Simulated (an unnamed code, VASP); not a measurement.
# What r²SCAN cost for Sr2ZrO4

The system is a crystal of composition Sr2ZrO4. A relaxation of cell and atoms at the r²SCAN+rVV10 level (7 atoms, 4×4×6 k mesh) needed 37 s in the unnamed code, on 4 threads of an Arm Neoverse V2.

Starting cell: 7 atoms, space group C2/m, edges of 6.011, 6.011 and 3.476 Å, angles of 89.2°, 89.2° and 60.8°, 15.66 Å³ per atom. Relaxation of cell and atoms, computed with the unnamed code. Further output: fields on a grid. Settings: plane waves to 500 eV with PAW; a 4×4×6 k mesh; no spin polarisation. r²SCAN+rVV10 took 37 s on 4 threads of an Arm Neoverse V2. Result: relaxed volume 15.78 Å³/atom, gap 2.37 eV.

The cell is the same as at the start above. Single point with forces and stress, computed with VASP 6.6.1. Settings: plane waves to 600 eV with PAW (O, Sr_sv, Zr_sv); a 4×4×6 k mesh; no spin polarisation; PBEsol. Result: gap 1.85 eV, pressure 0.5 GPa, largest force 0.021 eV/Å.

The r²SCAN+rVV10 run was launched with `dft run input.yaml --threads 4 --pin off --max-ram 4608MiB --backend cpu --events-out ev --progress --plain --runs-dir out`.

Each time is the wall time of a single run on a host shared with other jobs, which makes it rough. The unnamed code was a development build of December 2026, and later builds may differ in speed. Gaps are read on the k mesh, which can miss the band edges. Results belong to these settings; their convergence is not shown here.
